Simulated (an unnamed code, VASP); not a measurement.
# CeH2: results and run times by method

The system is a crystal of composition CeH2.

Starting cell: 3 atoms, space group I4/mmm, edges of 3.834 Å, angles of 115.4°, 115.4° and 98.1°, 14.05 Å³ per atom. Relaxations of cell and atoms, computed with VASP 6.6.1. Further output: populations. Settings: plane waves to 500 eV with PAW (Ce, H); spin-polarised.

| Method | k mesh | Relaxed volume (Å³/atom) | Gap (eV) | Net moment (μB) | Wall time | Hardware |
| --- | --- | --- | --- | --- | --- | --- |
| PBE | 12×12×12 | 13.52 | none | 0.80 | 21 min | 1 MPI rank, Intel Xeon Platinum 8488C (Sapphire Rapids) |
| PBEsol | 10×10×10 | 12.88 | none | 0.55 | 19 min | 1 MPI rank, AMD EPYC 7R13 (Zen 3) |

No cost ratio is given, since the runs differ in hardware and settings. A busy host probably lengthened the run of PBEsol.

Another cell: 3 atoms, space group I4/mmm, edges of 3.782 Å, angles of 116.7°, 116.7° and 95.8°, 13.31 Å³ per atom. Single point with forces and stress, run with the unnamed code. Settings: plane waves to 500 eV with PAW; a 6×6×6 k mesh; no spin polarisation; r²SCAN. Result: no gap, pressure 0.5 GPa.

The r²SCAN run was launched with `dft run input.yaml --threads 1 --pin off --max-ram 2560MiB --backend cpu --events-out ev --progress --plain --runs-dir out`.

Times are wall-clock times, each measured once on a shared host, where other jobs can slow it. Some runs may not have reached the lowest state. Results belong to these settings; their convergence is not shown here.
